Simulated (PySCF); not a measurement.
# CH4OPb: results and run times by method

CH4OPb has 7 atoms, and is taken here as neutral and with spin multiplicity 1. A run at the B3LYP level (74 basis functions) took 2.8 s in PySCF, on 2 threads of an Arm Neoverse V1, building on an earlier run.

Neighbour distances: Pb–O 2.12 Å, Pb–C 2.29 Å, O–H 0.96 Å, C–H 1.10 Å. Single points with forces, run with PySCF 2.14.0. Settings: Pb def2-SVP with ECP60, C def2-SVP, H def2-SVP, O def2-SVP (74 functions); density fitting; started from an earlier run. Hardware for each run: 2 threads of an Arm Neoverse V1.
- PBE: 3.2 s; energy −308.40769 hartree, HOMO–LUMO gap 2.46 eV, dipole 2.10 D
- r²SCAN: 4.5 s; energy −308.53861 hartree, HOMO–LUMO gap 2.81 eV, dipole 2.32 D
- HF: 1.0 s; energy −306.78367 hartree, HOMO–LUMO gap 9.11 eV, dipole 3.05 D
- B3LYP: 2.8 s; energy −308.58422 hartree, HOMO–LUMO gap 3.73 eV, dipole 2.39 D

No ratio to PBE is drawn for r²SCAN or B3LYP, because of a start from an earlier run.

The B3LYP run was launched with `OMP_NUM_THREADS=2 python run.py`.

Each time is the wall time of a single run on a shared host, where other jobs can slow it. The results hold for the settings shown, and need not be converged.
